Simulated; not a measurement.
# The cost of calculations on CH5ClFInSi

CH5ClFInSi (SMILES C[SiH2][In]([F])[Cl]) has 10 atoms, and is taken here as neutral and with spin multiplicity 1. A run at the r²SCAN-D4/def2-SVP level (115 basis functions) took 2.2 s, on 2 threads of an Intel Xeon Platinum 8259CL (Cascade Lake).

Neighbour distances include: In–Cl 2.35 Å, In–Si 2.62 Å, In–F 2.04 Å, Si–C 1.89 Å. Single points, computed with an electronic-structure code. Hardware for each run: 2 threads of an Intel Xeon Platinum 8259CL (Cascade Lake).
- r²SCAN-D4 (def2-SVP, 115 functions; no search from other starts; core potential): 2.2 s; energy −1080.47879 hartree, HOMO–LUMO gap 4.62 eV
- HF (STO-3G, 60 functions): 1.0 s; energy −6561.52959 hartree

No ratio is drawn from the two times, since the runs differ in settings.

The r²SCAN-D4/def2-SVP run was launched with `dft run input.yaml --threads 2 --pin off --max-ram 4350MiB --events-out events.jsonl --progress --plain --runs-dir runs`.

Times are wall-clock times, each measured once on a host shared with other jobs, which makes it rough. The times of the program are those of a development build of December 2026. Unless noted, its times include a search for a lower state from other starts. Results belong to these settings; their convergence is not shown here.
